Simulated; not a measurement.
# Li3PS4: results and run times by method

Li3PS4 has 8 atoms, and is taken here with a charge of −1 and with spin multiplicity 2. A run at the PBE0-D4/def2-TZVPD level (278 basis functions) took 64 s, on 4 threads of an Arm Neoverse N1.

Neighbour distances include: S–S 2.15 Å, P–S 2.11 to 2.41 Å, Li–S 2.35 to 2.59 Å, Li–P 2.78 Å. Single points, computed with an electronic-structure code. Settings: def2-TZVPD (278 functions); unrestricted; no search from other starts. Hardware for each run: 4 threads of an Arm Neoverse N1.

| Method | Energy (hartree) | Wall time | Notes |
| --- | --- | --- | --- |
| LDA | −1949.98795 | 9.5 s | started from an earlier run |
| PBE-D4 | −1956.20056 | 21 s | started from an earlier run |
| PBE0-D4 | −1956.35158 | 64 s |  |

No ratio to PBE-D4 is drawn for PBE0-D4, since the runs differ in settings. The highest filled level lies above zero in at least one run, where the extra charge is then held only by the finite basis.

The PBE0-D4 run was launched with `dft run in.yaml --threads 4 --pin off --events-out ev --progress --plain --max-ram 8704MiB`.

Times are wall-clock times, each measured once on a host shared with other jobs, which makes it rough. The program was a development build of December 2026, and later builds may differ in speed. Results belong to these settings; their convergence is not shown here.
